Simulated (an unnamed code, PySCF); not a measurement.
# SiNH4: results and run times by method

SiNH4 has 6 atoms, and is taken here with a charge of −1 and with spin multiplicity 1.

Neighbour distances: Si–N 1.72 Å, Si–H 1.49 Å, N–H 1.01 Å. Single points, run with the unnamed code. Each one ran with 1 thread of an Arm Neoverse V2.

| Method | Basis | Energy (hartree) | Correlation energy (hartree) | HOMO–LUMO gap (eV) | Wall time | Notes |
| --- | --- | --- | --- | --- | --- | --- |
| PBE | aug-cc-pVDZ (86 functions) | −346.40657 | – | 0.52 | 5.7 s |  |
| revPBE | aug-cc-pVDZ (86 functions) | −346.55241 | – | 0.50 | 5.7 s |  |
| r²SCAN | aug-cc-pVDZ (86 functions) | −346.56604 | – | 0.93 | 11 s |  |
| HF | aug-cc-pVDZ (86 functions) | −345.66555 | – | 4.24 | 1.9 s |  |
| B3LYP | aug-cc-pVDZ (86 functions) | −346.65627 | – | 1.37 | 6.6 s |  |
| PBE0 | aug-cc-pVDZ (86 functions) | −346.43883 | – | 1.61 | 5.4 s |  |
| ωB97M-V | aug-cc-pVDZ (86 functions) | −346.57554 | – | 3.88 | 45 s |  |
| B2PLYP | aug-cc-pVDZ (86 functions) | −346.44341 | – | – | 7.2 s | 6 frozen orbitals |
| MP2 | aug-cc-pVDZ (86 functions) | −345.97497 | −0.30943 | – | 2.3 s | 6 frozen orbitals |
| RPA@PBE | aug-cc-pVDZ (86 functions) | −346.17835 | −0.53382 | – | 11 s | 6 frozen orbitals |
| CCSD(T) | aug-cc-pVDZ (86 functions) | −346.01826 | −0.35271 | – | 11 s | 6 frozen orbitals |
| CCSDT | STO-3G (18 functions) | −341.48909 | −0.09869 | – | 0.18 s | 6 frozen orbitals |
| CCSDT(Q) | STO-3G (18 functions) | −341.48911 | −0.09872 | – | 0.20 s | 6 frozen orbitals |
| CCSDTQ | STO-3G (18 functions) | −341.48911 | −0.09872 | – | 2.6 s | 6 frozen orbitals |
| full CI | STO-3G (18 functions) | −341.48911 | – | – | 2.3 s | 6 frozen orbitals |

On like hardware and at like settings, B2PLYP/aug-cc-pVDZ took about 1.3 times as long as PBE0/aug-cc-pVDZ, and MP2/aug-cc-pVDZ about 0.42 times. A ratio under one can come from fewer iterations or a quieter host. No ratio to PBE0/aug-cc-pVDZ is drawn for the other higher levels, because of different settings or searches for a lower state. The highest filled level lies above zero in at least one run, where the extra charge is then held only by the finite basis. MP2/aug-cc-pVDZ gives 88 % of the correlation energy of CCSD(T)/aug-cc-pVDZ.

Another geometry was used too. Neighbour distances: Si–N 1.85 Å, Si–H 1.55 to 1.57 Å, N–H 1.02 Å. Single points, run with PySCF 2.14.0 (with in-house routines). Settings: ma-def2-TZVP (100 functions). Hardware for each run: 1 thread of an Arm Neoverse V1.

| Method | Energy (hartree) | Correlation energy (hartree) | HOMO–LUMO gap (eV) | Notes |
| --- | --- | --- | --- | --- |
| HF | −345.71785 | – | 6.27 | density fitting |
| PBE0-D3(BJ) | −346.49520 | – | 3.18 | density fitting |
| MP2 | −346.06712 | −0.34925 | – | 6 frozen orbitals |
| CCSD(T) | −346.11208 | −0.39421 | – | 6 frozen orbitals |

No ratio to HF is drawn for PBE0-D3(BJ), MP2 or CCSD(T), because of different settings or a very short run. The highest filled level lies above zero in at least one run, where the extra charge is then held only by the finite basis. MP2 gives 89 % of the correlation energy of CCSD(T).

The full CI/STO-3G run was launched with `dft run molecule.yaml --threads 1 --pin off --max-ram 2610MiB --events-out events.jsonl --progress --plain --runs-dir runs`.

Times are wall-clock times, each measured once on a host shared with other jobs, which makes it rough. The times of the unnamed code are those of a development build of December 2026. Unless noted, its times include a search for a lower state from other starts. The results hold for the settings shown, and need not be converged.
